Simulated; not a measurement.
# Timings for C2H8NSc: r²SCAN, CCSD(T) and more

C2H8NSc has 12 atoms, and is taken here as neutral and with spin multiplicity 3, which need not be its ground state. A run at the CCSD(T)/def2-SVP level (113 basis functions) needed 42 s, on 2 threads of an Intel Xeon Platinum 8488C (Sapphire Rapids).

Neighbour distances: Sc–N 2.32 Å, Sc–C 2.18 to 2.21 Å, N–H 1.02 to 1.03 Å, C–H 1.11 Å. Single points, run with an electronic-structure code. Settings: unrestricted. Each run used 2 threads of an Intel Xeon Platinum 8488C (Sapphire Rapids).
- MP2 (def2-TZVPP, 269 functions; 8 frozen orbitals): 24 s; energy −895.45423 hartree, correlation energy −0.84445 hartree
- CCSD(T) (def2-SVP, 113 functions; 8 frozen orbitals): 42 s; energy −895.09127 hartree, correlation energy −0.73530 hartree

No cost ratio is given, since the runs differ in settings.

Another geometry was used too. Neighbour distances: Sc–N 2.47 Å, Sc–C 2.25 to 2.29 Å, N–H 1.02 Å, C–H 1.10 to 1.11 Å. Single point, run with an electronic-structure code. Settings: def2-SVP (113 functions); unrestricted; no search from other starts. r²SCAN-D4 took 4.2 s on 2 threads of an Intel Xeon Platinum 8488C (Sapphire Rapids). Result: energy −896.07349 hartree.

The CCSD(T)/def2-SVP run was launched with `dft run input.yaml --threads 2 --pin off --max-ram 5220MiB --events-out events.jsonl --progress --plain --runs-dir runs`.

Each time is the wall time of a single run on a shared host, where other jobs can slow it. The times of the program are those of a development build of December 2026. Unless noted, its times include a search for a lower state from other starts. The results hold for the settings shown, and need not be converged.
